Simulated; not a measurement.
# ZrN2: results and run times by method

ZrN2 has 3 atoms, and is taken here as neutral and with spin multiplicity 5, which need not be its ground state. A run at the RPA@PBE/def2-SVP level (59 basis functions) finished in 14 s, on 1 thread of an AMD EPYC 7R13 (Zen 3). Every run below took under a minute.

Neighbour distances: Zr–N 2.07 Å, N–N 1.13 Å. Single points, computed with an electronic-structure code. Settings: def2-SVP (59 functions); unrestricted; core potential. Hardware for each run: 1 thread of an AMD EPYC 7R13 (Zen 3).

| Method | Energy (hartree) | Correlation energy (hartree) | Dipole (D) | Wall time | Notes |
| --- | --- | --- | --- | --- | --- |
| PBE | −156.26375 | – | – | 9.5 s |  |
| r²SCAN | −156.33567 | – | 2.96 | 19 s | also forces |
| HF | −155.28271 | – | – | 4.8 s |  |
| B3LYP | −156.37493 | – | – | 2.9 s |  |
| BHLYP | −156.20031 | – | – | 5.5 s |  |
| PBE0 | −156.22884 | – | 2.89 | 3.1 s | also forces |
| B2PLYP | −156.09403 | – | – | 9.5 s | 6 frozen orbitals |
| RPA@PBE | −155.81924 | −0.57653 | – | 14 s | 6 frozen orbitals |

No ratio to PBE is drawn for the higher levels, because of different settings or searches for a lower state. ⟨S²⟩ of the unrestricted determinant reaches 6.22, against 6.00 for a pure spin state.

The RPA@PBE run was launched with `dft run in.yaml --threads 1 --pin off --events-out ev --progress --plain --max-ram 2816MiB --backend cpu`.

Each time is the wall time of a single run on a shared host, where other jobs can slow it. The times of the program are those of a development build of December 2026. Unless noted, its times include a search for a lower state from other starts. The results hold for the settings shown, and need not be converged.
